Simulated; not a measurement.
# ZrSe2: results and run times by method

The system is a crystal of composition ZrSe2. A run at the HSE06 level (3 atoms, 4×4×4 k mesh) took 46 s, on 4 threads of an Arm Neoverse N1.

Cell: 3 atoms, space group R3m, edges of 6.836 Å, angles of 31.3°, 25.57 Å³ per atom. Single points with forces and stress, run with an electronic-structure code. Settings: no spin polarisation.
- PBE (plane waves to 420 eV with PAW; 8×8×8 mesh; also bands on a path and fields on a grid): 18 s on 2 threads of an Arm Neoverse N1; no gap, pressure 1.5 GPa, largest force 0.132 eV/Å
- r²SCAN (plane waves to 500 eV with PAW; 8×8×8 mesh; also bands on a path): 28 s on 2 threads of an Arm Neoverse N1; gap 0.22 eV, pressure 0.9 GPa, largest force 0.038 eV/Å
- HSE06 (plane waves to 420 eV with PAW; 4×4×4 mesh): 46 s on 4 threads of an Arm Neoverse N1; gap 0.62 eV, pressure 0.2 GPa, largest force 0.236 eV/Å

No ratio to PBE is drawn for r²SCAN or HSE06, since the runs differ in hardware or settings.

The HSE06 run was launched with `dft run input.yaml --threads 4 --pin off --max-ram 3686MiB --backend cpu --events-out ev --progress --plain --runs-dir out`.

Times are wall-clock times, each measured once on a host shared with other jobs, which makes it rough. The program was a development build of December 2026, and later builds may differ in speed. Gaps are read on the k mesh, which can miss the band edges. Results belong to these settings; their convergence is not shown here.
